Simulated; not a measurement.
# The cost of calculations on ScAlN2

ScAlN2 has 4 atoms, and is taken here with a charge of −1 and with spin multiplicity 2. A run at the PBE0-D4/def2-TZVPD level (165 basis functions) needed 3.8 s, on 4 threads of an Arm Neoverse V2, building on an earlier run. Every run below took under ten seconds.

Neighbour distances: Sc–Al 2.43 Å, Sc–N 1.90 Å, Al–N 1.75 Å. Single points, computed with an electronic-structure code. Settings: def2-TZVPD (165 functions); unrestricted; no search from other starts; started from an earlier run. Each run used 4 threads of an Arm Neoverse V2.
- PBE-D4: 2.4 s; energy −1112.24178 hartree
- r²SCAN-D4: 7.0 s; energy −1112.58811 hartree
- PBE0-D4: 3.8 s; energy −1112.26043 hartree

No ratio to PBE-D4 is drawn for r²SCAN-D4 or PBE0-D4, because of a start from an earlier run. The highest filled level lies above zero in at least one run, where the extra charge is then held only by the finite basis.

The PBE0-D4 run was launched with `dft run in.yaml --threads 4 --pin off --events-out ev --progress --plain --max-ram 3916MiB`.

Times are wall-clock times, each measured once on a host shared with other jobs, which makes it rough. The program was a development build of December 2026, and later builds may differ in speed. Results belong to these settings; their convergence is not shown here.
